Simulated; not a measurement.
How long does B3LYP take for C2H8FSbSi?

C2H8FSbSi (SMILES C[SiH](F)[CH2][SbH2]) has 13 atoms, and is taken here as neutral and with spin multiplicity 1. A geometry optimisation at the B3LYP-D4/def2-SVP level (126 basis functions) took 77 s, on 2 threads of an Intel Xeon Platinum 8375C (Ice Lake). Every run below took under five minutes.

Neighbour distances at the start include: C–Sb 2.11 Å, Si–F 1.66 Å, Si–C 1.84 to 1.88 Å, Sb–H 1.74 Å. Geometry optimisations, computed with an electronic-structure code. Settings: def2-SVP (126 functions); core potential.

Method     Energy (hartree)  Dipole (D)  Wall time  Hardware
r²SCAN-D4  −710.41447        2.07        1.7 min    2 threads, Arm Neoverse V2
B3LYP-D4   −710.56159        1.97        77 s       2 threads, Intel Xeon Platinum 8375C (Ice Lake)

No cost ratio is given, since the runs differ in hardware.

The B3LYP-D4 run was launched with:
    dft run input.yaml --threads 2 --pin off --max-ram 3072MiB --backend cpu --events-out ev --progress --plain --runs-dir out

Times are wall-clock times, each measured once on a host shared with other jobs, which makes it rough. The program was a development build of December 2026, and later builds may differ in speed. Unless noted, its times include a search for a lower state from other starts. The results hold for the settings shown, and need not be converged.
